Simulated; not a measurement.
# How long does r²SCAN take for CH4AlGaSn?

CH4AlGaSn has 8 atoms, and is taken here as neutral and with spin multiplicity 1. A run at the r²SCAN-D4/def2-SVP level (110 basis functions) took 2.7 s, on 2 threads of an Arm Neoverse V1. Every run below took under ten seconds.

Neighbour distances include: Ga–Sn 3.06 Å, Al–Sn 2.55 Å, Ga–C 2.20 Å, Al–C 2.05 Å. Single points, computed with an electronic-structure code. Hardware for each run: 2 threads of an Arm Neoverse V1.

| Method | Basis | Energy (hartree) | Wall time | Notes |
| --- | --- | --- | --- | --- |
| r²SCAN-D4 | def2-SVP (110 functions) | −2421.72343 | 2.7 s | no search from other starts; core potential |
| HF | STO-3G (63 functions) | −8142.78196 | 3.6 s |  |

No cost ratio is given, since the runs differ in settings.

The r²SCAN-D4/def2-SVP run was launched with `dft run input.yaml --threads 2 --pin off --max-ram 4350MiB --events-out events.jsonl --progress --plain --runs-dir runs`.

Times are wall-clock times, each measured once on a shared host, where other jobs can slow it. The times of the program are those of a development build of December 2026. Unless noted, its times include a search for a lower state from other starts. The results hold for the settings shown, and need not be converged.
